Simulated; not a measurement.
# Timings for CHGaN: PBE0 and CCSD(T)

CHGaN has 4 atoms, and is taken here with a charge of +1 and with spin multiplicity 1. A run at the CCSD(T)/def2-TZVPP level (124 basis functions) needed 5.7 s, on 1 thread of an Intel Xeon 6975P-C (Granite Rapids). Every run below took under ten seconds.

Neighbour distances: Ga–N 2.40 Å, C–N 1.15 Å, C–H 1.08 Å. Single points, run with an electronic-structure code. Each one ran with 1 thread of an Intel Xeon 6975P-C (Granite Rapids).
- PBE0 (def2-TZVPD, 137 functions; also forces): 2.5 s; energy −2017.71964 hartree, HOMO–LUMO gap 7.30 eV
- CCSD(T) (def2-TZVPP, 124 functions; 11 frozen orbitals): 5.7 s; energy −2016.51250 hartree, correlation energy −0.54597 hartree

No ratio is drawn from the two times, since the runs differ in settings.

The CCSD(T)/def2-TZVPP run was launched with `dft run input.yaml --threads 1 --pin off --max-ram 2610MiB --events-out events.jsonl --progress --plain --runs-dir runs`.

Times are wall-clock times, each measured once on a shared host, where other jobs can slow it. The program was a development build of December 2026, and later builds may differ in speed. Unless noted, its times include a search for a lower state from other starts. Results belong to these settings; their convergence is not shown here.
